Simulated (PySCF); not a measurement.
# C6H11PS at 2 levels of theory: results, times and hardware

C6H11PS (SMILES C=CP(C=C)CSC) has 19 atoms, and is taken here as neutral and with spin multiplicity 1. An NMR calculation at the PBE0/pcSseg-1 level (205 basis functions) took 36 s in PySCF, on 1 thread of an Arm Neoverse V1. Every run below took under a minute.

Neighbour distances: C–S 1.80 to 1.81 Å, C–P 1.82 to 1.87 Å, C–C 1.34 Å, C–H 1.09 to 1.10 Å. NMR calculations, run with PySCF 2.14.0 (with in-house routines). Settings: pcSseg-1 (205 functions); density fitting. Each one ran with 1 thread of an Arm Neoverse V1.
- KT3: 46 s; mean C shielding 84.6 ppm, mean H shielding 27.05 ppm, HOMO–LUMO gap 3.76 eV
- PBE0 (continuum solvent, benzene): 36 s; mean C shielding 78.6 ppm, mean H shielding 26.81 ppm, HOMO–LUMO gap 5.93 eV

No ratio is drawn from the two times, since the runs differ in settings.

Times are wall-clock times, each measured once on a shared host, where other jobs can slow it. Results belong to these settings; their convergence is not shown here.
